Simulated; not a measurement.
# How long does CCSD(T) take for SiHSeO2F?

SiHSeO2F (SMILES O[Si]1(F)O[Se]1) has 6 atoms, and is taken here as neutral and with spin multiplicity 1. A run at the CCSD(T)/def2-SVP level (97 basis functions) took 16 s, on 1 thread of an Arm Neoverse V2. Every run below took under a minute.

Neighbour distances include: Si–Se 2.19 Å, Se–O 2.00 Å, Si–F 1.61 Å, Si–O 1.63 Å. Single points, computed with an electronic-structure code. Hardware for each run: 1 thread of an Arm Neoverse V2.
- PBE0 (def2-TZVPD, 229 functions; also forces): 18 s; energy −2941.53606 hartree, HOMO–LUMO gap 4.02 eV, dipole 2.55 D
- MP2 (def2-TZVPP, 197 functions; 17 frozen orbitals): 9.9 s; energy −2939.87405 hartree, correlation energy −1.10120 hartree
- CCSD(T) (def2-SVP, 97 functions; 17 frozen orbitals): 16 s; energy −2938.93383 hartree, correlation energy −0.90750 hartree

No ratio to PBE0/def2-TZVPD is drawn for MP2/def2-TZVPP or CCSD(T)/def2-SVP, since the runs differ in settings.

Another geometry was used too. Neighbour distances include: Si–Se 2.22 Å, Se–O 2.01 Å, Si–F 1.60 Å, Si–O 1.59 to 1.60 Å. Single point, computed with an electronic-structure code. Settings: def2-SVP (97 functions); no search from other starts. r²SCAN-D4 took 2.8 s on 1 thread of an Arm Neoverse V2. Result: energy −2941.31925 hartree.

The CCSD(T)/def2-SVP run was launched with `dft run input.yaml --threads 1 --pin off --max-ram 2610MiB --events-out events.jsonl --progress --plain --runs-dir runs`.

Times are wall-clock times, each measured once on a shared host, where other jobs can slow it. The program was a development build of December 2026, and later builds may differ in speed. Unless noted, its times include a search for a lower state from other starts. Results belong to these settings; their convergence is not shown here.
